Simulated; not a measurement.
What PBE and HSE06 cost for W18Se35Cl

The system is a supercell of composition W18Se35Cl with a charge of −1 per cell. A run at the HSE06 level (54 atoms, 1×1×1 shifted k mesh) finished in 2.3 min, on one NVIDIA H100 GPU and 2 threads of an AMD EPYC 7R13 (Zen 3), building on an earlier run.

Cell: 54 atoms, edges of 9.750, 9.750 and 12.826 Å, angles of 90°, 90° and 120°, 19.55 Å³ per atom. Single points with forces, run with an electronic-structure code. Settings: a 1×1×1 shifted k mesh; spin-polarised; total moment held. Each one ran with one NVIDIA H100 GPU and 2 threads of an AMD EPYC 7R13 (Zen 3).

Method  Basis                         Gap (eV)  Largest force (eV/Å)  Net moment (μB)  Wall time  Notes
PBE     PAW (an earlier set), 550 eV  0.05      0.021                 2.00             4.4 s
r²SCAN  PAW (an earlier set), 500 eV  0.09      0.394                 2.00             20 s
HSE06   PAW (an earlier set), 420 eV  –         0.574                 –                2.3 min    started from an earlier run; also populations, field gradients and analysis of states

No ratio to PBE is drawn for r²SCAN or HSE06, since the runs differ in settings. At one k point in this cell, the results of HSE06 may be off.

Each time is the wall time of a single run on a shared host, where other jobs can slow it. Other jobs may have used the GPU too. The times of the program are those of a development build of December 2026. With spin, its times can include a search for a lower state. Gaps lie between the cell's highest filled and lowest empty level on the k mesh. The 1×1×1 mesh is coarse, and a denser one would cost more. The results hold for the settings shown, and need not be converged.
